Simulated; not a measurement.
# Timings for Ta12N19O: PBEsol, HSE06 and more

The system is a supercell of composition Ta12N19O. A run at the HSE06 level (32 atoms, 1×1×1 shifted k mesh) took 2.0 min, on 8 threads of an Arm Neoverse V1, building on an earlier run.

Cell: 32 atoms, edges of 5.462, 10.924 and 10.235 Å, angles of 90°, 90° and 138.4°, 12.67 Å³ per atom. Single points with forces, run with an electronic-structure code. Settings: a 1×1×1 shifted k mesh; spin-polarised; total moment held. Each run used 8 threads of an Arm Neoverse V1.
- PBEsol (plane waves to 550 eV with PAW (an earlier set)): 11 s; gap 0.11 eV, largest force 0.018 eV/Å, net moment 1.00 μB
- r²SCAN (plane waves to 500 eV with PAW (an earlier set)): 21 s; gap 0.18 eV, largest force 0.202 eV/Å, net moment 1.00 μB
- HSE06 (plane waves to 420 eV with PAW (an earlier set); started from an earlier run; also populations, field gradients and analysis of states): 2.0 min; gap 0.61 eV, largest force 0.264 eV/Å, net moment 1.00 μB

No ratio to PBEsol is drawn for r²SCAN or HSE06, since the runs differ in settings. At one k point in this cell, the results of HSE06 may be off.

The HSE06 run was launched with `dft run input.yaml --threads 8 --pin off --max-ram 19783MiB --backend cpu --events-out ev --progress --plain --runs-dir out`.

Times are wall-clock times, each measured once on a host shared with other jobs, which makes it rough. The program was a development build of December 2026, and later builds may differ in speed. With spin, its times can include a search for a lower state. Gaps lie between the cell's highest filled and lowest empty level on the k mesh. The 1×1×1 mesh is coarse, and a denser one would cost more. The results hold for the settings shown, and need not be converged.
